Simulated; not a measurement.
# The cost of calculations on C5H12N

C5H12N has 18 atoms, and is taken here as neutral and with spin multiplicity 2. A run at the CCSD(T)/def2-SVP level (144 basis functions) finished in 38 s, on 4 threads of an Intel Xeon 6975P-C (Granite Rapids), building on an earlier run.

Neighbour distances: C–N 1.46 Å, C–C 1.49 to 1.55 Å, N–H 1.02 Å, C–H 1.09 to 1.11 Å. Single points, run with an electronic-structure code. Settings: unrestricted; no search from other starts. Each run used 4 threads of an Intel Xeon 6975P-C (Granite Rapids).

| Method | Basis | Energy (hartree) | Correlation energy (hartree) | Dipole (D) | Wall time | Notes |
| --- | --- | --- | --- | --- | --- | --- |
| BLYP-D4 | def2-TZVP (258 functions) | −252.41328 | – | – | 3.2 s | started from an earlier run |
| PBE-D4 | def2-TZVP (258 functions) | −252.18883 | – | – | 2.7 s | started from an earlier run |
| r²SCAN-D4 | def2-TZVP (258 functions) | −252.37527 | – | 1.64 | 4.9 s | started from an earlier run; also forces |
| HF | STO-3G (42 functions) | −247.70094 | – | – | 0.20 s |  |
| PBE0-D4 | def2-TZVP (258 functions) | −252.22945 | – | – | 4.4 s | started from an earlier run |
| ωB97X-V | def2-TZVP (258 functions) | −252.45501 | – | – | 9.5 s | started from an earlier run |
| MP2 | def2-TZVP (258 functions) | −251.83740 | −1.03098 | – | 4.4 s | 6 frozen orbitals; started from an earlier run |
| RPA@PBE | def2-TZVP (258 functions) | −252.47685 | −1.72806 | – | 6.5 s | 6 frozen orbitals; started from an earlier run |
| CCSD(T) | def2-SVP (144 functions) | −251.51086 | −0.97472 | – | 38 s | 6 frozen orbitals; started from an earlier run |

No ratio to PBE-D4/def2-TZVP is drawn for the higher levels, because of different settings or a start from an earlier run.

The CCSD(T)/def2-SVP run was launched with `dft run in.yaml --threads 4 --pin off --events-out ev --progress --plain --max-ram 8704MiB`.

Times are wall-clock times, each measured once on a shared host, where other jobs can slow it. The program was a development build of December 2026, and later builds may differ in speed. Results belong to these settings; their convergence is not shown here.
